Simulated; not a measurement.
# CoN at 11 levels of theory: results, times and hardware

CoN has 2 atoms, and is taken here as neutral and with spin multiplicity 5, which need not be its ground state. A run at the B2PLYP/def2-QZVPP level (157 basis functions) needed 11 s, on one NVIDIA H100 GPU and 2 threads of an AMD EPYC 7R13 (Zen 3). Every run below took under a minute.

Neighbour distances: Co–N 1.66 Å. Single points, run with an electronic-structure code.

| Method | Basis | Energy (hartree) | Correlation energy (hartree) | Wall time | Hardware | Notes |
| --- | --- | --- | --- | --- | --- | --- |
| BLYP | def2-QZVPP (157 functions) | −1437.56232 | – | 7.0 s | 1 × NVIDIA H100 + 2 threads, AMD EPYC 7R13 (Zen 3) | unrestricted |
| PBE | def2-QZVPP (157 functions) | −1437.18808 | – | 5.5 s | 1 × NVIDIA H100 + 2 threads, AMD EPYC 7R13 (Zen 3) | unrestricted |
| B97M-V | def2-QZVPP (157 functions) | −1437.14966 | – | 4.9 s | 1 × NVIDIA H100 + 2 threads, AMD EPYC 7R13 (Zen 3) | unrestricted |
| r²SCAN | def2-QZVPP (157 functions) | −1437.42719 | – | 4.4 s | 1 × NVIDIA H100 + 2 threads, AMD EPYC 7R13 (Zen 3) | unrestricted |
| HF | def2-QZVPP (157 functions) | −1435.76277 | – | 56 s | 1 thread, AMD EPYC 7R13 (Zen 3) | unrestricted |
| B3LYP | def2-QZVPP (157 functions) | −1437.49720 | – | 7.0 s | 1 × NVIDIA H100 + 2 threads, AMD EPYC 7R13 (Zen 3) | unrestricted |
| PBE0 | def2-QZVPP (157 functions) | −1437.15350 | – | 4.8 s | 1 × NVIDIA H100 + 2 threads, AMD EPYC 7R13 (Zen 3) | unrestricted |
| ωB97M-V | def2-QZVPP (157 functions) | −1437.34213 | – | 8.0 s | 1 × NVIDIA H100 + 2 threads, AMD EPYC 7R13 (Zen 3) | unrestricted |
| B2PLYP | def2-QZVPP (157 functions) | −1437.13827 | – | 11 s | 1 × NVIDIA H100 + 2 threads, AMD EPYC 7R13 (Zen 3) | 10 frozen orbitals; unrestricted |
| MP2 | def2-SVP (45 functions) | −1435.88703 | −0.47893 | 8.5 s | 1 thread, Intel Xeon 6975P-C (Granite Rapids) | no frozen orbitals; restricted open-shell |
| RPA@PBE | def2-SVP (45 functions) | −1435.97047 | −0.66722 | 6.0 s | 1 thread, Intel Xeon 6975P-C (Granite Rapids) | 10 frozen orbitals; unrestricted |

No ratio to PBE/def2-QZVPP is drawn for the higher levels, because of different hardware or settings or searches for a lower state. ⟨S²⟩ of the unrestricted determinant reaches 6.92, against 6.00 for a pure spin state.

The B2PLYP/def2-QZVPP run was launched with `dft run in.yaml --threads 2 --pin off --events-out ev --progress --plain --max-ram 24576MiB --backend cuda --devices 0, --max-vram 18GiB`.

Each time is the wall time of a single run on a host shared with other jobs, which makes it rough. Other jobs may have used the GPU too. The program was a development build of December 2026, and later builds may differ in speed. Unless noted, its times include a search for a lower state from other starts. Results belong to these settings; their convergence is not shown here.
